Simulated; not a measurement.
# How long does MP2 take for WHO2Cl3?

WHO2Cl3 has 7 atoms, and is taken here with a charge of −1 and with spin multiplicity 2. A run at the MP2/def2-TZVP level (219 basis functions) took 59 s, on 4 threads of an Arm Neoverse V1. Every run below took under a minute.

Neighbour distances: W–Cl 2.30 to 2.32 Å, W–O 1.67 to 1.86 Å, O–H 0.96 Å. Single point, computed with an electronic-structure code. Settings: def2-SVPD (170 functions); unrestricted; no search from other starts; core potential. PBE0 took 8.1 s on 2 threads of an Arm Neoverse V1. Result: energy −1597.92877 hartree.

Another geometry was used too. Neighbour distances: W–Cl 2.07 to 2.76 Å, W–O 1.44 to 1.66 Å, O–H 1.11 Å. The geometry need not be a minimum. Single point with forces, run with an electronic-structure code. Settings: def2-TZVP (219 functions); unrestricted; core potential. MP2 (no frozen orbitals) took 59 s on 4 threads of an Arm Neoverse V1. Result: energy −1597.11675 hartree, correlation energy −1.78374 hartree.

The MP2/def2-TZVP run was launched with `dft run in.yaml --threads 4 --pin off --events-out ev --progress --plain --max-ram 11315MiB`.

Each time is the wall time of a single run on a shared host, where other jobs can slow it. The times of the program are those of a development build of December 2026. Unless noted, its times include a search for a lower state from other starts. Results belong to these settings; their convergence is not shown here.
